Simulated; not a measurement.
C6H8Cl: results and run times by method

C6H8Cl (SMILES ClC1=C[CH+]CCC1) has 15 atoms, and is taken here with a charge of +1 and with spin multiplicity 1. A run at the CCSD(T)/def2-SVP level (142 basis functions) took 27 s, on 4 threads of an Arm Neoverse V1.

Neighbour distances: C–Cl 1.68 Å, C–C 1.38 to 1.53 Å, C–H 1.09 to 1.11 Å. Single points, run with an electronic-structure code. Hardware for each run: 4 threads of an Arm Neoverse V1.

Method   Basis                       Energy (hartree)  Correlation energy (hartree)  Wall time  Notes
MP2      def2-TZVPP (340 functions)  −692.33121        −1.13989                      11 s       11 frozen orbitals
CCSD(T)  def2-SVP (142 functions)    −691.80562        −1.02770                      27 s       11 frozen orbitals

No cost ratio is given, since the runs differ in settings.

Another geometry was used too. Neighbour distances: C–Cl 1.66 Å, C–C 1.37 to 1.53 Å, C–H 1.08 to 1.10 Å. Single point, computed with an electronic-structure code. Settings: def2-SVP (142 functions); no search from other starts. r²SCAN-D4 took 2.2 s on 4 threads of an Arm Neoverse V1. Result: energy −692.87686 hartree.

The CCSD(T)/def2-SVP run was launched with:
    dft run input.yaml --threads 4 --pin off --max-ram 7830MiB --events-out events.jsonl --progress --plain --runs-dir runs

Times are wall-clock times, each measured once on a host shared with other jobs, which makes it rough. The program was a development build of December 2026, and later builds may differ in speed. Unless noted, its times include a search for a lower state from other starts. Results belong to these settings; their convergence is not shown here.
